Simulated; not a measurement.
# How long does CCSD(T) take for C3B2?

C3B2 has 5 atoms, and is taken here as neutral and with spin multiplicity 1. A run at the CCSD(T)/def2-TZVPP level (155 basis functions) finished in 26 s, on 2 threads of an Arm Neoverse V1, building on an earlier run.

Neighbour distances: C–C 1.37 Å, B–C 1.41 to 1.65 Å, B–B 1.70 Å. Single points, run with an electronic-structure code. Settings: no search from other starts; started from an earlier run. Each run used 2 threads of an Arm Neoverse V1.

| Method | Basis | Energy (hartree) | Correlation energy (hartree) | HOMO–LUMO gap (eV) | Wall time | Notes |
| --- | --- | --- | --- | --- | --- | --- |
| LDA | def2-TZVP (155 functions) | −162.15758 | – | 1.42 | 0.85 s |  |
| BLYP-D4 | def2-TZVP (155 functions) | −163.70795 | – | 1.30 | 1.5 s |  |
| B97M-V | def2-TZVP (155 functions) | −163.78471 | – | 1.50 | 5.5 s |  |
| r²SCAN-D4 | def2-TZVP (155 functions) | −163.64837 | – | 1.53 | 3.0 s |  |
| B3LYP-D4 | def2-TZVP (155 functions) | −163.74683 | – | 2.62 | 1.8 s |  |
| HSE06-D4 | def2-TZVP (155 functions) | −163.52027 | – | 2.27 | 1.9 s |  |
| ωB97M-V | def2-TZVP (155 functions) | −163.68117 | – | 7.01 | 6.0 s |  |
| PBE-QIDH | def2-TZVP (155 functions) | −163.48838 | – | – | 2.9 s | 5 frozen orbitals |
| MP2 | def2-TZVP (155 functions) | −163.30692 | −0.66088 | – | 3.2 s | 5 frozen orbitals |
| RPA@PBE | def2-TZVP (155 functions) | −163.61905 | −1.02144 | – | 2.8 s | 5 frozen orbitals |
| CCSD(T) | def2-TZVPP (155 functions) | −163.35185 | −0.70582 | – | 26 s | 5 frozen orbitals |

No ratio to LDA/def2-TZVP is drawn for the higher levels, because of different settings or a start from an earlier run.

The CCSD(T)/def2-TZVPP run was launched with `dft run in.yaml --threads 2 --pin off --events-out ev --progress --plain --max-ram 4352MiB`.

Times are wall-clock times, each measured once on a shared host, where other jobs can slow it. The program was a development build of December 2026, and later builds may differ in speed. The results hold for the settings shown, and need not be converged.
